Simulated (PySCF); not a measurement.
# C2H7F3OSi2 at 2 levels of theory: results, times and hardware

C2H7F3OSi2 (SMILES FC(F)(F)C[SiH2]O[SiH3]) has 15 atoms, and is taken here as neutral and with spin multiplicity 1. An NMR calculation at the PBE0/pcSseg-1 level (185 basis functions) needed 26 s in PySCF, on 1 thread of an Arm Neoverse V2. Every run below took under a minute.

Neighbour distances include: Si–O 1.66 Å, Si–C 1.89 Å, C–F 1.34 Å, C–C 1.50 Å. NMR calculations, run with PySCF 2.14.0 (with in-house routines). Settings: pcSseg-1 (185 functions); density fitting. Each run used 1 thread of an Arm Neoverse V2.

| Method | Mean C shielding (ppm) | Mean H shielding (ppm) | HOMO–LUMO gap (eV) | Wall time | Notes |
| --- | --- | --- | --- | --- | --- |
| KT3 | 106.1 | 27.25 | 6.54 | 31 s |  |
| PBE0 | 106.6 | 27.05 | 8.78 | 26 s | continuum solvent, dimethylsulfoxide |

No cost ratio is given, since the runs differ in settings.

Each time is the wall time of a single run on a host shared with other jobs, which makes it rough. Results belong to these settings; their convergence is not shown here.
